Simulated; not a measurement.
# CH9FOSi3: results and run times by method

CH9FOSi3 (SMILES CO[SiH]([SiH3])[SiH2]F) has 15 atoms, and is taken here as neutral and with spin multiplicity 1. A run at the CCSD(T)/def2-SVP level (141 basis functions) finished in 23 s, on 2 threads of an Intel Xeon Platinum 8488C (Sapphire Rapids).

Neighbour distances include: Si–Si 2.35 to 2.36 Å, Si–F 1.64 Å, Si–O 1.68 Å, C–O 1.41 Å. Single points, run with an electronic-structure code. Each run used 2 threads of an Intel Xeon Platinum 8488C (Sapphire Rapids).

| Method | Basis | Energy (hartree) | Correlation energy (hartree) | Wall time | Notes |
| --- | --- | --- | --- | --- | --- |
| MP2 | def2-TZVPP (345 functions) | −1085.44865 | −1.03084 | 12 s | 18 frozen orbitals |
| CCSD(T) | def2-SVP (141 functions) | −1084.73737 | −0.90350 | 23 s | 18 frozen orbitals |

No cost ratio is given, since the runs differ in settings.

Another geometry was used too. Neighbour distances include: Si–Si 2.31 Å, Si–F 1.62 Å, Si–O 1.64 Å, C–O 1.39 Å. Single point, run with an electronic-structure code. Settings: def2-SVP (141 functions); no search from other starts. r²SCAN-D4 took 1.8 s on 2 threads of an Intel Xeon Platinum 8488C (Sapphire Rapids). Result: energy −1086.49048 hartree, HOMO–LUMO gap 4.70 eV.

The CCSD(T)/def2-SVP run was launched with `dft run input.yaml --threads 2 --pin off --max-ram 5220MiB --events-out events.jsonl --progress --plain --runs-dir runs`.

Times are wall-clock times, each measured once on a host shared with other jobs, which makes it rough. The times of the program are those of a development build of December 2026. Unless noted, its times include a search for a lower state from other starts. The results hold for the settings shown, and need not be converged.
